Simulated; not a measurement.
# What PBE and CCSD(T) cost for Nb2O5

Nb2O5 has 7 atoms, and is taken here with a charge of +1 and with spin multiplicity 2. A run at the CCSD(T)/def2-SVP level (132 basis functions) needed 3.2 min, on 4 threads of an Arm Neoverse V2, building on an earlier run. Every run below took under five minutes.

Neighbour distances: Nb–Nb 2.58 Å, Nb–O 1.70 to 1.97 Å, O–O 1.44 Å. Single points, run with an electronic-structure code. Settings: unrestricted; no search from other starts; core potential. Each one ran with 4 threads of an Arm Neoverse V2.
- PBE-D4 (def2-TZVP, 235 functions; started from an earlier run): 4.5 s; energy −489.83933 hartree
- r²SCAN-D4 (def2-TZVP, 235 functions; started from an earlier run): 11 s; energy −490.02881 hartree
- PBE0-D4 (def2-TZVP, 235 functions): 9.0 s; energy −489.69238 hartree
- CCSD(T) (def2-SVP, 132 functions; 5 frozen orbitals; started from an earlier run): 3.2 min; energy −488.11577 hartree, correlation energy −1.63051 hartree

No ratio to PBE-D4/def2-TZVP is drawn for r²SCAN-D4/def2-TZVP, PBE0-D4/def2-TZVP or CCSD(T)/def2-SVP, because of different settings or a start from an earlier run.

The CCSD(T)/def2-SVP run was launched with `dft run in.yaml --threads 4 --pin off --events-out ev --progress --plain --max-ram 4787MiB`.

Each time is the wall time of a single run on a shared host, where other jobs can slow it. The program was a development build of December 2026, and later builds may differ in speed. The results hold for the settings shown, and need not be converged.
